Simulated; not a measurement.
# The cost of calculations on MgCdTe2

The system is a crystal of composition MgCdTe2. A run at the r²SCAN level (4 atoms, 12×12×8 k mesh) took 1.8 min, on 1 thread of an Intel Xeon 6975P-C (Granite Rapids). Every run below took under five minutes.

Cell: 4 atoms, space group P-3m1, edges of 4.306, 4.306 and 6.958 Å, angles of 90°, 90° and 120°, 27.93 Å³ per atom. Single points with forces, stress, bands on a path, DOS, Bader charges and populations, computed with an electronic-structure code. Settings: a 12×12×8 k mesh; no spin polarisation. Each run used 1 thread of an Intel Xeon 6975P-C (Granite Rapids).
- LDA (plane waves to 420 eV with PAW): 60 s; no gap, pressure −3.8 GPa, largest force 0.172 eV/Å
- PBE (plane waves to 420 eV with PAW; also fields on a grid): 59 s; no gap, pressure 0.0 GPa, largest force 0.001 eV/Å
- r²SCAN (plane waves to 500 eV with PAW; also fields on a grid): 1.8 min; gap 0.43 eV, pressure −0.9 GPa, largest force 0.053 eV/Å

No ratio to PBE is drawn for r²SCAN, since the runs differ in settings.

The r²SCAN run was launched with `dft run input.yaml --threads 1 --pin off --max-ram 2560MiB --backend cpu --events-out ev --progress --plain --runs-dir out`.

Each time is the wall time of a single run on a shared host, where other jobs can slow it. The times of the program are those of a development build of December 2026. Gaps are read on the k mesh, which can miss the band edges. Results belong to these settings; their convergence is not shown here.
